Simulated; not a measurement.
# How long does CCSD(T) take for C4H6O2S?

C4H6O2S has 13 atoms, and is taken here with a charge of +1 and with spin multiplicity 2. A run at the CCSD(T)/def2-TZVPP level (312 basis functions) needed 1.7 min, on one NVIDIA H100 GPU and 2 threads of an AMD EPYC 7R13 (Zen 3). Every run below took under five minutes.

Neighbour distances: S–O 1.44 Å, C–S 1.75 to 1.80 Å, C–C 1.32 to 1.53 Å, C–H 1.08 to 1.09 Å. Single points, computed with an electronic-structure code. Settings: unrestricted. Each one ran with one NVIDIA H100 GPU and 2 threads of an AMD EPYC 7R13 (Zen 3).

| Method | Basis | Energy (hartree) | Correlation energy (hartree) | Wall time | Notes |
| --- | --- | --- | --- | --- | --- |
| PBE-D4 | def2-TZVPP (312 functions) | −703.90849 | – | 6.0 s |  |
| r²SCAN-D4 | def2-TZVPP (312 functions) | −704.23492 | – | 7.0 s |  |
| B3LYP-D4 | def2-TZVPP (312 functions) | −704.44087 | – | 6.0 s |  |
| PBE0-D4 | def2-TZVPP (312 functions) | −703.93520 | – | 6.0 s |  |
| ωB97M-V | def2-TZVPP (312 functions) | −704.26450 | – | 14 s |  |
| B2PLYP | def2-TZVPP (312 functions) | −704.03899 | – | 7.5 s | 11 frozen orbitals |
| MP2 | def2-QZVPP (592 functions) | −703.33401 | −1.35426 | 35 s | 11 frozen orbitals |
| CCSD(T) | def2-TZVPP (312 functions) | −703.31782 | −1.36549 | 1.7 min | 11 frozen orbitals |

No ratio to PBE-D4/def2-TZVPP is drawn for the higher levels, because of different settings or searches for a lower state. The T1 diagnostic reaches 0.085, so coupled cluster is less dependable here than usual.

The CCSD(T)/def2-TZVPP run was launched with `dft run in.yaml --threads 2 --pin off --events-out ev --progress --plain --max-ram 31744MiB --backend cuda --devices 0, --max-vram 18GiB`.

Each time is the wall time of a single run on a host shared with other jobs, which makes it rough. Other jobs may have used the GPU too. The times of the program are those of a development build of December 2026. Unless noted, its times include a search for a lower state from other starts. The results hold for the settings shown, and need not be converged.
